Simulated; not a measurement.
# The cost of calculations on Al2BH5O

Al2BH5O has 9 atoms, and is taken here as neutral and with spin multiplicity 1. A run at the CCSD(T)/def2-TZVPP level (216 basis functions) finished in 65 s, on 2 threads of an Arm Neoverse V1. Every run below took under five minutes.

Neighbour distances include: Al–Al 2.59 Å, Al–O 2.01 Å, Al–B 2.06 to 2.09 Å, Al–H 1.59 Å. Single points, run with an electronic-structure code. Settings: def2-TZVPP (216 functions). Each one ran with 2 threads of an Arm Neoverse V1.
- PBE-D4: 2.9 s; energy −587.55398 hartree
- r²SCAN-D4: 6.0 s; energy −587.83426 hartree
- B3LYP-D4: 3.5 s; energy −588.00455 hartree
- PBE0-D4: 3.9 s; energy −587.60167 hartree, HOMO–LUMO gap 3.36 eV
- ωB97M-V: 14 s; energy −587.86053 hartree
- CCSD(T) (12 frozen orbitals): 65 s; energy −586.86902 hartree, correlation energy −0.60088 hartree

On like hardware and at like settings, r²SCAN-D4 took about 2.1 times as long as PBE-D4, ωB97M-V about 4.6 times and CCSD(T) about 22 times.

The CCSD(T) run was launched with `dft run in.yaml --threads 2 --pin off --events-out ev --progress --plain --max-ram 4352MiB`.

Each time is the wall time of a single run on a host shared with other jobs, which makes it rough. The times of the program are those of a development build of December 2026. Unless noted, its times include a search for a lower state from other starts. Results belong to these settings; their convergence is not shown here.
